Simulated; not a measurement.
# WZn15Sn16P32 at 2 levels of theory: results, times and hardware

The system is a supercell of composition WZn15Sn16P32 with a charge of −1 per cell. A run at the HSE06 level (64 atoms, 1×1×1 shifted k mesh) took 89 s, on one NVIDIA GB300 GPU and 8 threads of an Arm Neoverse V2. Every run below took under five minutes.

Cell: 64 atoms, edges of 11.244, 11.244 and 11.281 Å, angles of 90°, 22.28 Å³ per atom. Single point with forces, populations and analysis of states, computed with an electronic-structure code. Settings: plane waves to 420 eV with PAW; a 1×1×1 shifted k mesh; spin-polarised; symmetry off. HSE06 took 89 s on one NVIDIA GB300 GPU and 8 threads of an Arm Neoverse V2. Result: largest force 0.400 eV/Å.

At one k point in this cell, the results of HSE06 may be off.

Starting cell: 64 atoms, edges of 11.244, 11.244 and 11.281 Å, angles of 90°, 22.28 Å³ per atom. Its atoms' positions may differ from those above. Relaxation of the atoms, computed with an electronic-structure code. Further output: populations. Settings: plane waves to 420 eV with PAW; a 1×1×1 shifted k mesh; spin-polarised; symmetry off. PBEsol took 18 s on one NVIDIA GB300 GPU and 8 threads of an Arm Neoverse V2. Result: gap 0.17 eV, net moment 1.00 μB.

The HSE06 run was launched with `dft run in.yaml --threads 8 --pin off --max-ram 118750MiB --runs-dir r --events-out ev --progress --plain --backend cuda --devices 0,`.

Each time is the wall time of a single run on a shared host, where other jobs can slow it. Other jobs may have used the GPU too. The program was a development build of December 2026, and later builds may differ in speed. With spin, its times can include a search for a lower state. Gaps lie between the cell's highest filled and lowest empty level on the k mesh. Results belong to these settings; their convergence is not shown here.
